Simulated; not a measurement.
# How long does PBE0 take for V2O2?

V2O2 has 4 atoms, and is taken here with a charge of −1 and with spin multiplicity 2. A run at the PBE0-D4/def2-TZVPD level (176 basis functions) needed 7.0 s, on 4 threads of an Arm Neoverse V2, building on an earlier run. Every run below took under a minute.

Neighbour distances: V–V 1.85 Å, V–O 1.81 Å. Single points, computed with an electronic-structure code. Settings: def2-TZVPD (176 functions); unrestricted; no search from other starts; started from an earlier run. Each run used 4 threads of an Arm Neoverse V2.

| Method | Energy (hartree) | Wall time |
| --- | --- | --- |
| PBE-D4 | −2038.04646 | 9.5 s |
| r²SCAN-D4 | −2038.47828 | 29 s |
| PBE0-D4 | −2037.97795 | 7.0 s |

No ratio to PBE-D4 is drawn for r²SCAN-D4 or PBE0-D4, because of a start from an earlier run. The highest filled level lies above zero in at least one run, where the extra charge is then held only by the finite basis. ⟨S²⟩ of the unrestricted determinant reaches 1.59, against 0.75 for a pure spin state.

The PBE0-D4 run was launched with `dft run in.yaml --threads 4 --pin off --events-out ev --progress --plain --max-ram 3916MiB`.

Each time is the wall time of a single run on a host shared with other jobs, which makes it rough. The times of the program are those of a development build of December 2026. Results belong to these settings; their convergence is not shown here.
